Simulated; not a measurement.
# The cost of calculations on CBrGe

CBrGe (SMILES [Ge-]#[C]Br) has 3 atoms, and is taken here with a charge of −1 and with spin multiplicity 1. A run at the CCSD(T)/def2-TZVPPD level (148 basis functions) took 62 s, on 2 threads of an Intel Xeon at 2.5 GHz (Skylake/Cascade Lake).

Neighbour distances: C–Br 1.89 Å, Ge–C 1.73 Å. Single points, computed with an electronic-structure code. Each one ran with 2 threads of an Intel Xeon at 2.5 GHz (Skylake/Cascade Lake).

| Method | Basis | Energy (hartree) | Correlation energy (hartree) | HOMO–LUMO gap (eV) | Wall time | Notes |
| --- | --- | --- | --- | --- | --- | --- |
| PBE0 | def2-TZVPD (148 functions) | −4688.63473 | – | 3.86 | 14 s | also forces |
| CCSD(T) | def2-TZVPPD (148 functions) | −4686.31742 | −0.73062 | – | 62 s | 19 frozen orbitals |

No cost ratio is given, since the runs differ in settings.

Another geometry was used too. Neighbour distances: C–Br 1.97 Å, Ge–C 1.71 Å. Single point, run with an electronic-structure code. Settings: def2-SVPD (99 functions); no search from other starts. r²SCAN-D4 took 6.5 s on 2 threads of an Intel Xeon at 2.5 GHz (Skylake/Cascade Lake). Result: energy −4688.59587 hartree.

The CCSD(T)/def2-TZVPPD run was launched with `dft run input.yaml --threads 2 --pin off --max-ram 4350MiB --events-out events.jsonl --progress --plain --runs-dir runs`.

Times are wall-clock times, each measured once on a host shared with other jobs, which makes it rough. The program was a development build of December 2026, and later builds may differ in speed. Unless noted, its times include a search for a lower state from other starts. Results belong to these settings; their convergence is not shown here.
